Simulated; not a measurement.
# What PBE0 and CCSD(T) cost for C2H7NO2W

C2H7NO2W (SMILES C[N]=[W]([CH3])(=[O])[OH]) has 13 atoms, and is taken here as neutral and with spin multiplicity 3, which need not be its ground state. A run at the CCSD(T)/def2-SVP level (137 basis functions) finished in 6.4 min, on 2 threads of an Arm Neoverse V1. Every run below took under ten minutes.

Neighbour distances include: W–O 1.71 to 1.91 Å, W–N 1.94 Å, W–C 2.12 Å, C–N 1.40 Å. Single points, computed with an electronic-structure code. Settings: unrestricted; core potential. Each run used 2 threads of an Arm Neoverse V1.
- MP2 (def2-TZVPP, 309 functions; 5 frozen orbitals): 60 s; energy −352.01342 hartree, correlation energy −1.48225 hartree
- CCSD(T) (def2-SVP, 137 functions; 5 frozen orbitals): 6.4 min; energy −351.36467 hartree, correlation energy −1.20910 hartree

No ratio is drawn from the two times, since the runs differ in settings.

Another geometry was used too. Neighbour distances include: W–O 1.71 to 1.90 Å, W–N 1.75 Å, W–C 2.12 Å, C–N 1.42 Å. Single point, run with an electronic-structure code. Settings: def2-SVPD (197 functions); unrestricted; core potential. PBE0 took 44 s on 2 threads of an Arm Neoverse V1. Result: energy −352.16455 hartree.

The CCSD(T)/def2-SVP run was launched with `dft run input.yaml --threads 2 --pin off --max-ram 6090MiB --events-out events.jsonl --progress --plain --runs-dir runs`.

Times are wall-clock times, each measured once on a shared host, where other jobs can slow it. The times of the program are those of a development build of December 2026. Unless noted, its times include a search for a lower state from other starts. Results belong to these settings; their convergence is not shown here.
